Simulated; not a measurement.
How long does CCSD(T) take for C3H4BCl?

C3H4BCl has 9 atoms, and is taken here as neutral and with spin multiplicity 1. A run at the CCSD(T)/def2-TZVPP level (222 basis functions) took 2.1 min, on 2 threads of an Arm Neoverse V1.

Neighbour distances include: C–Cl 1.69 Å, C–C 1.36 to 1.50 Å, B–C 1.50 to 1.85 Å, C–H 1.09 Å. Single points, run with an electronic-structure code. Each one ran with 2 threads of an Arm Neoverse V1.

Method      Basis                       Energy (hartree)  Correlation energy (hartree)  HOMO–LUMO gap (eV)  Dipole (D)  Wall time  Notes
LDA         def2-TZVPP (222 functions)  −598.92709        –                             4.68                –           2.3 s
BLYP-D4     def2-TZVPP (222 functions)  −601.72284        –                             4.75                –           3.4 s
B97M-V      def2-TZVPP (222 functions)  −601.68001        –                             5.30                –           15 s
r²SCAN-D4   def2-TZVPP (222 functions)  −601.66214        –                             5.19                1.52        7.5 s      also forces
HSE06-D4    def2-TZVPP (222 functions)  −601.44094        –                             6.13                –           5.0 s
PBE0-D4     def2-TZVPP (222 functions)  −601.45773        –                             6.91                –           4.7 s
r²SCANh-D4  def2-TZVPP (222 functions)  −601.65540        –                             5.98                –           8.0 s
PBE-QIDH    def2-TZVPP (222 functions)  −601.34227        –                             –                   –           8.0 s      9 frozen orbitals
MP2         def2-QZVPP (418 functions)  −600.95560        −0.82202                      –                   –           34 s       9 frozen orbitals
RPA@PBE     def2-TZVPP (222 functions)  −601.32457        −1.25867                      –                   –           7.5 s      9 frozen orbitals
CCSD(T)     def2-TZVPP (222 functions)  −600.95862        −0.84382                      –                   –           2.1 min    9 frozen orbitals

At the same numerical settings on the same kind of machine, PBE-QIDH/def2-TZVPP took about 3.5 times as long as LDA/def2-TZVPP, RPA@PBE/def2-TZVPP about 3.3 times and CCSD(T)/def2-TZVPP about 55 times. No ratio to LDA/def2-TZVPP is drawn for r²SCAN-D4/def2-TZVPP or MP2/def2-QZVPP, since the runs differ in settings.

The CCSD(T)/def2-TZVPP run was launched with:
    dft run in.yaml --threads 2 --pin off --events-out ev --progress --plain --max-ram 4352MiB

Each time is the wall time of a single run on a host shared with other jobs, which makes it rough. The program was a development build of December 2026, and later builds may differ in speed. Unless noted, its times include a search for a lower state from other starts. Results belong to these settings; their convergence is not shown here.
